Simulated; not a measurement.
# What HF and r²SCAN cost for Si2NF

Si2NF (SMILES N#[Si][Si]F) has 4 atoms, and is taken here as neutral and with spin multiplicity 1. A run at the r²SCAN-D4/def2-SVP level (64 basis functions) finished in 1.5 s, on 1 thread of an Arm Neoverse V2.

Neighbour distances: Si–Si 2.27 Å, Si–F 1.66 Å, Si–N 1.57 Å. Single points, computed with an electronic-structure code. Hardware for each run: 1 thread of an Arm Neoverse V2.
- r²SCAN-D4 (def2-SVP, 64 functions; no search from other starts): 1.5 s; energy −733.04199 hartree, HOMO–LUMO gap 1.55 eV
- HF (STO-3G, 28 functions): 0.18 s; energy −722.80245 hartree

No cost ratio is given, since the runs differ in settings.

The r²SCAN-D4/def2-SVP run was launched with `dft run input.yaml --threads 1 --pin off --max-ram 2610MiB --events-out events.jsonl --progress --plain --runs-dir runs`.

Each time is the wall time of a single run on a shared host, where other jobs can slow it. The times of the program are those of a development build of December 2026. Unless noted, its times include a search for a lower state from other starts. Results belong to these settings; their convergence is not shown here.
